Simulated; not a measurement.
The cost of calculations on BaSr7Sn8O24

The system is a periodic cell of composition BaSr7Sn8O24. A run at the r²SCAN level (40 atoms, 1×1×1 shifted k mesh) needed 16 s, on 7 threads of an Arm Neoverse V2. Every run below took under five minutes.

Starting cell: 40 atoms, space group P1, edges of 8.132 Å, angles of 90°, 13.44 Å³ per atom. Relaxation of the atoms and part of the cell, computed with an electronic-structure code. Further output: populations. Settings: plane waves to 420 eV with PAW; a 1×1×1 shifted k mesh; no spin polarisation; symmetry off. PBEsol took 63 s on 7 threads of an Arm Neoverse V2. Result: relaxed volume 13.34 Å³/atom, gap 2.96 eV.

Another cell: 40 atoms, edges of 8.110 Å, angles of 90°, 13.34 Å³ per atom. Single point with forces, populations and analysis of states, run with an electronic-structure code. Settings: plane waves to 500 eV with PAW; a 1×1×1 shifted k mesh; no spin polarisation; symmetry off. r²SCAN took 16 s on 7 threads of an Arm Neoverse V2. Result: gap 3.66 eV, largest force 0.152 eV/Å.

The r²SCAN run was launched with:
    dft run in.yaml --threads 7 --pin off --max-ram 13300MiB --runs-dir r --events-out ev --progress --plain

Times are wall-clock times, each measured once on a host shared with other jobs, which makes it rough. The program was a development build of December 2026, and later builds may differ in speed. Gaps are read on the k mesh, which can miss the band edges. The 1×1×1 mesh is coarse, and a denser one would cost more. Results belong to these settings; their convergence is not shown here.
